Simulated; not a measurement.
# How long does CCSD(T) take for Ti2O3?

Ti2O3 has 5 atoms, and is taken here with a charge of +1 and with spin multiplicity 2. A run at the CCSD(T)/def2-SVP level (104 basis functions) needed 75 s, on 4 threads of an Intel Xeon at 2.5 GHz, building on an earlier run. Every run below took under five minutes.

Neighbour distances: Ti–Ti 3.68 Å, Ti–O 1.71 to 1.99 Å, O–O 1.45 Å. Single points, run with an electronic-structure code. Settings: unrestricted; no search from other starts; started from an earlier run. Each one ran with 4 threads of an Intel Xeon at 2.5 GHz.

| Method | Basis | Energy (hartree) | Correlation energy (hartree) | Wall time | Notes |
| --- | --- | --- | --- | --- | --- |
| PBE-D4 | def2-TZVP (183 functions) | −1923.80757 | – | 21 s | also forces |
| r²SCAN-D4 | def2-TZVP (183 functions) | −1924.29561 | – | 33 s |  |
| B3LYP-D4 | def2-TZVP (183 functions) | −1924.48496 | – | 32 s |  |
| CAM-B3LYP-D4 | def2-TZVP (183 functions) | −1924.43860 | – | 74 s |  |
| PBE0-D4 | def2-TZVP (183 functions) | −1923.80913 | – | 30 s |  |
| MP2 | def2-TZVP (183 functions) | −1922.62418 | −1.30537 | 1.7 min | 13 frozen orbitals |
| CCSD(T) | def2-SVP (104 functions) | −1921.88268 | −1.07095 | 75 s | 13 frozen orbitals |

No ratio to PBE-D4/def2-TZVP is drawn for the higher levels, since the runs differ in settings. ⟨S²⟩ of the unrestricted determinant reaches 1.78, against 0.75 for a pure spin state.

The CCSD(T)/def2-SVP run was launched with `dft run in.yaml --threads 4 --pin off --events-out ev --progress --plain --max-ram 4787MiB`.

Times are wall-clock times, each measured once on a host shared with other jobs, which makes it rough. The program was a development build of December 2026, and later builds may differ in speed. Results belong to these settings; their convergence is not shown here.
